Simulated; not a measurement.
# C4H8N2Si: results and run times by method

C4H8N2Si (SMILES Cn1cnc([SiH3])c1) has 15 atoms, and is taken here as neutral and with spin multiplicity 1. A run at the r²SCAN-D4/def2-SVP level (142 basis functions) needed 8.2 s, on 2 threads of an Intel Xeon at 2.5 GHz (Skylake/Cascade Lake). Every run below took under ten seconds.

Neighbour distances include: Si–C 1.87 Å, C–N 1.30 to 1.44 Å, C–C 1.37 Å, Si–H 1.46 to 1.47 Å. Single points, run with an electronic-structure code. Each run used 2 threads of an Intel Xeon at 2.5 GHz (Skylake/Cascade Lake).

| Method | Basis | Energy (hartree) | HOMO–LUMO gap (eV) | Wall time | Notes |
| --- | --- | --- | --- | --- | --- |
| r²SCAN-D4 | def2-SVP (142 functions) | −555.75653 | 5.61 | 8.2 s | no search from other starts |
| HF | STO-3G (47 functions) | −547.35275 | – | 1.4 s |  |

No cost ratio is given, since the runs differ in settings.

The r²SCAN-D4/def2-SVP run was launched with `dft run input.yaml --threads 2 --pin off --max-ram 5220MiB --events-out events.jsonl --progress --plain --runs-dir runs`.

Times are wall-clock times, each measured once on a shared host, where other jobs can slow it. The program was a development build of December 2026, and later builds may differ in speed. Unless noted, its times include a search for a lower state from other starts. Results belong to these settings; their convergence is not shown here.
